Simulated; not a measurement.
# What PBE and CCSD(T) cost for CH4BI

CH4BI has 7 atoms, and is taken here as neutral and with spin multiplicity 1. A run at the CCSD(T)/def2-TZVPP level (168 basis functions) finished in 60 s, on 2 threads of an Arm Neoverse V1. Every run below took under five minutes.

Neighbour distances include: C–I 2.19 Å, B–I 2.73 Å, B–C 1.54 Å, I–H 1.80 Å. Single points, run with an electronic-structure code. Settings: def2-TZVPP (168 functions); core potential. Each one ran with 2 threads of an Arm Neoverse V1.

| Method | Energy (hartree) | Correlation energy (hartree) | HOMO–LUMO gap (eV) | Wall time | Notes |
| --- | --- | --- | --- | --- | --- |
| PBE-D4 | −362.72390 | – | – | 2.0 s |  |
| r²SCAN-D4 | −362.89799 | – | – | 3.9 s |  |
| B3LYP-D4 | −362.94000 | – | – | 2.7 s |  |
| PBE0-D4 | −362.75335 | – | 4.02 | 2.6 s |  |
| ωB97M-V | −362.76092 | – | – | 9.5 s |  |
| CCSD(T) | −362.09856 | −0.82297 | – | 60 s | 6 frozen orbitals |

On like hardware and at like settings, r²SCAN-D4 took about 1.9 times as long as PBE-D4, ωB97M-V about 4.7 times and CCSD(T) about 30 times.

The CCSD(T) run was launched with `dft run in.yaml --threads 2 --pin off --events-out ev --progress --plain --max-ram 4352MiB`.

Each time is the wall time of a single run on a host shared with other jobs, which makes it rough. The program was a development build of December 2026, and later builds may differ in speed. Unless noted, its times include a search for a lower state from other starts. The results hold for the settings shown, and need not be converged.
